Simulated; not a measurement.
BSi63 at 2 levels of theory: results, times and hardware

The system is a supercell of composition BSi63 with a charge of +2 per cell. A run at the HSE06 level (64 atoms, 1×1×1 shifted k mesh) finished in 19 s, on one NVIDIA GB200 GPU and 8 threads of an Arm Neoverse V2. Every run below took under a minute.

Cell: 64 atoms, edges of 10.866 Å, angles of 90°, 20.04 Å³ per atom. Single points with forces, populations and analysis of states, run with an electronic-structure code. Settings: a 1×1×1 shifted k mesh; spin-polarised; symmetry off. Hardware for each run: one NVIDIA GB200 GPU and 8 threads of an Arm Neoverse V2.

Method  Basis        Gap (eV)  Largest force (eV/Å)  Net moment (μB)  Wall time
r²SCAN  PAW, 500 eV  0.08      0.133                 0.97             4.8 s
HSE06   PAW, 420 eV  –         0.110                 –                19 s

No ratio is drawn from the two times, since the runs differ in settings. At one k point in this cell, the results of HSE06 may be off.

The HSE06 run was launched with:
    dft run in.yaml --threads 8 --pin off --max-ram 118750MiB --runs-dir r --events-out ev --progress --plain --backend cuda --devices 0, --max-vram 170GiB

Each time is the wall time of a single run on a shared host, where other jobs can slow it. Other jobs may have used the GPU too. The times of the program are those of a development build of December 2026. With spin, its times can include a search for a lower state. Gaps lie between the cell's highest filled and lowest empty level on the k mesh. Results belong to these settings; their convergence is not shown here.
